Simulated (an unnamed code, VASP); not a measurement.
# Rb3TlBr6: PBEsol and r²SCAN

The system is a crystal of composition Rb3TlBr6. A relaxation of cell and atoms at the r²SCAN+rVV10 level (10 atoms, 4×4×4 k mesh) took 6.1 min in the unnamed code, on 4 threads of an Arm Neoverse V1.

Starting cell: 10 atoms, space group R3, edges of 8.267 Å, angles of 59.9°, 39.84 Å³ per atom. Relaxation of cell and atoms, computed with the unnamed code. Settings: plane waves to 500 eV with PAW; a 4×4×4 k mesh; no spin polarisation. r²SCAN+rVV10 took 6.1 min on 4 threads of an Arm Neoverse V1. Result: relaxed volume 38.68 Å³/atom, gap 2.20 eV.

The cell is the same as at the start above. Single point with forces, stress and fields on a grid, computed with VASP 6.6.1. Settings: plane waves to 500 eV with PAW (Br, Rb_sv, Tl_d); a 4×4×4 k mesh; no spin polarisation; PBEsol. Result: gap 1.83 eV, pressure 0.0 GPa, largest force 0.010 eV/Å.

The r²SCAN+rVV10 run was launched with `dft run input.yaml --threads 4 --pin off --max-ram 4608MiB --backend cpu --events-out ev --progress --plain --runs-dir out`.

Times are wall-clock times, each measured once on a shared host, where other jobs can slow it. The unnamed code was a development build of December 2026, and later builds may differ in speed. Gaps are read on the k mesh, which can miss the band edges. The results hold for the settings shown, and need not be converged.
